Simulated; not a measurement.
# CHPSi at 12 levels of theory: results, times and hardware

CHPSi has 4 atoms, and is taken here with a charge of +1 and with spin multiplicity 4, which need not be its ground state. A run at the CCSDT(Q)/cc-pVDZ level (55 basis functions) finished in 3.6 min, on 1 thread of an Intel Xeon at 2.5 GHz.

Neighbour distances: C–P 1.66 Å, Si–C 1.73 Å, P–H 1.43 Å. Single points, computed with an electronic-structure code. Settings: cc-pVDZ (55 functions); unrestricted. Each run used 1 thread of an Intel Xeon at 2.5 GHz.

| Method | Energy (hartree) | Correlation energy (hartree) | Wall time | Notes |
| --- | --- | --- | --- | --- |
| PBE | −668.70324 | – | 14 s |  |
| revPBE | −668.93113 | – | 14 s |  |
| r²SCAN | −668.97894 | – | 19 s |  |
| HF | −667.69200 | – | 19 s |  |
| B3LYP | −669.08740 | – | 14 s |  |
| PBE0 | −668.75114 | – | 14 s |  |
| ωB97M-V | −668.99969 | – | 37 s |  |
| B2PLYP | −668.75346 | – | 22 s | 11 frozen orbitals |
| MP2 | −667.92360 | −0.25374 | 1.5 s | 11 frozen orbitals; no search from other starts |
| RPA@PBE | −668.13206 | −0.51519 | 23 s | 11 frozen orbitals |
| CCSD(T) | −667.98966 | −0.31980 | 71 s | 11 frozen orbitals |
| CCSDT(Q) | −667.99592 | −0.32606 | 3.6 min | 11 frozen orbitals |

No ratio to PBE is drawn for the higher levels, because of different settings or searches for a lower state. Some correlated runs don't start from the lowest Hartree–Fock determinant. ⟨S²⟩ of the unrestricted determinant reaches 4.02, against 3.75 for a pure spin state. CCSDT(Q) lies 6.26 millihartree below CCSD(T). The T1 diagnostic reaches 0.081, so coupled cluster is less dependable here than usual.

The CCSDT(Q) run was launched with `dft run in.yaml --threads 1 --pin off --events-out ev --progress --plain --max-ram 2393MiB`.

Each time is the wall time of a single run on a shared host, where other jobs can slow it. The program was a development build of December 2026, and later builds may differ in speed. Unless noted, its times include a search for a lower state from other starts. The results hold for the settings shown, and need not be converged.
